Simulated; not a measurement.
AlSnSi2H4 at 2 levels of theory: results, times and hardware

AlSnSi2H4 has 8 atoms, and is taken here with a charge of +1 and with spin multiplicity 1. A run at the r²SCAN-D4/def2-SVP level (100 basis functions) finished in 2.2 s, on 2 threads of an Arm Neoverse V2. Every run below took under ten seconds.

Neighbour distances include: Al–Sn 2.98 Å, Si–Si 2.24 Å, Al–Si 2.42 to 2.53 Å, Si–H 1.50 Å. Single points, run with an electronic-structure code. Each one ran with 2 threads of an Arm Neoverse V2.

Method     Basis                     Energy (hartree)  HOMO–LUMO gap (eV)  Wall time  Notes
r²SCAN-D4  def2-SVP (100 functions)  −1037.51997       1.49                2.2 s      no search from other starts; core potential
HF         STO-3G (58 functions)     −6775.43876       –                   0.95 s

No cost ratio is given, since the runs differ in settings.

The r²SCAN-D4/def2-SVP run was launched with:
    dft run input.yaml --threads 2 --pin off --max-ram 4350MiB --events-out events.jsonl --progress --plain --runs-dir runs

Times are wall-clock times, each measured once on a host shared with other jobs, which makes it rough. The program was a development build of December 2026, and later builds may differ in speed. Unless noted, its times include a search for a lower state from other starts. Results belong to these settings; their convergence is not shown here.
